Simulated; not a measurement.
CH2AlFSe: results and run times by method

CH2AlFSe has 6 atoms, and is taken here as neutral and with spin multiplicity 1. A run at the CCSD(T)/def2-TZVPP level (180 basis functions) needed 76 s, on 2 threads of an Arm Neoverse V2. Every run below took under five minutes.

Neighbour distances include: Al–Se 2.60 Å, C–Se 1.79 Å, Al–C 1.97 Å, C–F 1.30 Å. Single points, run with an electronic-structure code. Hardware for each run: 2 threads of an Arm Neoverse V2.

Method     Basis                       Energy (hartree)  Correlation energy (hartree)  HOMO–LUMO gap (eV)  Dipole (D)  Wall time  Notes
BLYP-D4    def2-TZVPP (180 functions)  −2783.19612       –                             2.75                –           2.5 s
revPBE-D4  def2-TZVPP (180 functions)  −2782.88362       –                             2.77                –           2.3 s
B97M-V     def2-TZVPP (180 functions)  −2782.63476       –                             3.26                –           10 s
r²SCAN-D4  def2-TZVPP (180 functions)  −2783.06192       –                             3.09                0.58        6.5 s      also forces
HSE06-D4   def2-TZVPP (180 functions)  −2782.61348       –                             4.01                –           3.8 s
PBE0-D4    def2-TZVPP (180 functions)  −2782.62250       –                             4.79                –           3.7 s
ωB97X-V    def2-TZVPP (180 functions)  −2782.85023       –                             9.24                –           10 s
PBE-QIDH   def2-TZVPP (180 functions)  −2782.19084       –                             –                   –           6.5 s      16 frozen orbitals
MP2        def2-QZVPP (333 functions)  −2781.40755       −1.09523                      –                   –           18 s       16 frozen orbitals
RPA@PBE    def2-TZVPP (180 functions)  −2781.37387       −1.18623                      –                   –           4.6 s      16 frozen orbitals
CCSD(T)    def2-TZVPP (180 functions)  −2781.05457       −0.80269                      –                   –           76 s       16 frozen orbitals

On like hardware and at like settings, PBE-QIDH/def2-TZVPP took about 2.6 times as long as BLYP-D4/def2-TZVPP, RPA@PBE/def2-TZVPP about 1.9 times and CCSD(T)/def2-TZVPP about 31 times. No ratio to BLYP-D4/def2-TZVPP is drawn for r²SCAN-D4/def2-TZVPP or MP2/def2-QZVPP, since the runs differ in settings.

The CCSD(T)/def2-TZVPP run was launched with:
    dft run in.yaml --threads 2 --pin off --events-out ev --progress --plain --max-ram 4352MiB

Times are wall-clock times, each measured once on a host shared with other jobs, which makes it rough. The times of the program are those of a development build of December 2026. Unless noted, its times include a search for a lower state from other starts. The results hold for the settings shown, and need not be converged.
